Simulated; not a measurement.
# The cost of calculations on C4H7N

C4H7N (SMILES CC=C=CN) has 12 atoms, and is taken here as neutral and with spin multiplicity 3, which need not be its ground state. A run at the CCSD(T)/cc-pVDZ level (105 basis functions) finished in 3.9 min, on 1 thread of an Arm Neoverse V2.

Neighbour distances: C–N 1.40 Å, C–C 1.30 to 1.50 Å, N–H 1.01 Å, C–H 1.09 Å. Single points, computed with an electronic-structure code. Settings: unrestricted. Each run used 1 thread of an Arm Neoverse V2.

| Method | Basis | Energy (hartree) | Correlation energy (hartree) | Wall time | Notes |
| --- | --- | --- | --- | --- | --- |
| BLYP | cc-pVDZ (105 functions) | −211.07715 | – | 22 s |  |
| SVWN5 | cc-pVDZ (105 functions) | −209.25469 | – | 11 s |  |
| HF | cc-pVDZ (105 functions) | −209.80842 | – | 11 s |  |
| B3LYP | 6-31G* (89 functions) | −211.16391 | – | 41 s |  |
| MP2 | cc-pVDZ (105 functions) | −210.46583 | −0.65741 | 12 s | 5 frozen orbitals |
| CCSD(T) | cc-pVDZ (105 functions) | −210.55758 | −0.74916 | 3.9 min | 5 frozen orbitals |

No ratio to BLYP/cc-pVDZ is drawn for B3LYP/6-31G*, MP2/cc-pVDZ or CCSD(T)/cc-pVDZ, because of different settings or searches for a lower state. ⟨S²⟩ of the unrestricted determinant reaches 2.18, against 2.00 for a pure spin state. MP2/cc-pVDZ gives 88 % of the correlation energy of CCSD(T)/cc-pVDZ.

The CCSD(T)/cc-pVDZ run was launched with `dft run molecule.yaml --threads 1 --pin off --max-ram 2610MiB --events-out events.jsonl --progress --plain --runs-dir runs`.

Times are wall-clock times, each measured once on a shared host, where other jobs can slow it. The times of the program are those of a development build of December 2026. Unless noted, its times include a search for a lower state from other starts. The results hold for the settings shown, and need not be converged.
